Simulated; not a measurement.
Timings for TeSe2: PBE, PBE0 and more

TeSe2 has 3 atoms, and is taken here with a charge of −1 and with spin multiplicity 2. A run at the PBE0-D4/def2-TZVPD level (173 basis functions) needed 7.0 s, on 4 threads of an Arm Neoverse V1, building on an earlier run.

Neighbour distances: Te–Se 2.56 Å, Se–Se 2.39 Å. Single points, computed with an electronic-structure code. Settings: def2-TZVPD (173 functions); unrestricted; no search from other starts; core potential; started from an earlier run. Each run used 4 threads of an Arm Neoverse V1.

Method     Energy (hartree)  Wall time
PBE-D4     −5070.50530       3.6 s
r²SCAN-D4  −5071.30234       7.0 s
PBE0-D4    −5070.66850       7.0 s

No ratio to PBE-D4 is drawn for r²SCAN-D4 or PBE0-D4, because of a start from an earlier run. The highest filled level lies above zero in at least one run, where the extra charge is then held only by the finite basis.

The PBE0-D4 run was launched with:
    dft run in.yaml --threads 4 --pin off --events-out ev --progress --plain --max-ram 3916MiB

Each time is the wall time of a single run on a host shared with other jobs, which makes it rough. The program was a development build of December 2026, and later builds may differ in speed. The results hold for the settings shown, and need not be converged.
